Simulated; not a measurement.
CHBeFO at 3 levels of theory: results, times and hardware

CHBeFO (SMILES [F][Be-]1[CH+][O]1) has 5 atoms, and is taken here as neutral and with spin multiplicity 1. A run at the CCSD(T)/def2-TZVPP level (126 basis functions) took 20 s, on 1 thread of an Arm Neoverse V2.

Neighbour distances include: C–O 1.28 Å, Be–F 1.40 Å, Be–O 1.68 Å, Be–C 1.66 Å. Single points, computed with an electronic-structure code. Hardware for each run: 1 thread of an Arm Neoverse V2.

Method   Basis                       Energy (hartree)  Correlation energy (hartree)  HOMO–LUMO gap (eV)  Dipole (D)  Wall time  Notes
PBE0     def2-TZVPD (148 functions)  −228.41606        –                             5.32                2.94        3.3 s      also forces
CCSD(T)  def2-TZVPP (126 functions)  −228.27761        −0.73948                      –                   –           20 s       3 frozen orbitals

No ratio is drawn from the two times, since the runs differ in settings.

Another geometry was used too. Neighbour distances include: C–O 1.25 Å, Be–F 1.39 Å, Be–O 1.65 Å, Be–C 1.65 Å. Single point, run with an electronic-structure code. Settings: def2-SVP (56 functions); no search from other starts. r²SCAN-D4 took 1.1 s on 1 thread of an Arm Neoverse V2. Result: energy −228.27199 hartree.

The CCSD(T)/def2-TZVPP run was launched with:
    dft run input.yaml --threads 1 --pin off --max-ram 2610MiB --events-out events.jsonl --progress --plain --runs-dir runs

Each time is the wall time of a single run on a host shared with other jobs, which makes it rough. The program was a development build of December 2026, and later builds may differ in speed. Unless noted, its times include a search for a lower state from other starts. The results hold for the settings shown, and need not be converged.
